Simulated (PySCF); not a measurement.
# How long does HSE06 take for CF3IMg?

CF3IMg has 6 atoms, and is taken here with a charge of +2 and with spin multiplicity 1. A run at the HSE06/def2-SV(P) level (100 basis functions) took 6.0 s in PySCF, on 1 thread of an Arm Neoverse V1.

Neighbour distances: Mg–I 2.49 Å, C–F 1.23 Å. No bond of normal length joins CF3 and MgI, which come within 87.58 Å. Single points, computed with PySCF 2.14.0 (with in-house routines). Settings: density fitting; core potential. Each one ran with 1 thread of an Arm Neoverse V1.
- HSE06 (def2-SV(P), 100 functions): 6.0 s; energy −834.06897 hartree, HOMO–LUMO gap 1.04 eV
- ωB97X-D3(BJ) (def2-TZVP, 206 functions): 11 s; energy −835.07166 hartree, HOMO–LUMO gap 6.81 eV

No cost ratio is given, since the runs differ in settings.

Times are wall-clock times, each measured once on a shared host, where other jobs can slow it. The results hold for the settings shown, and need not be converged.
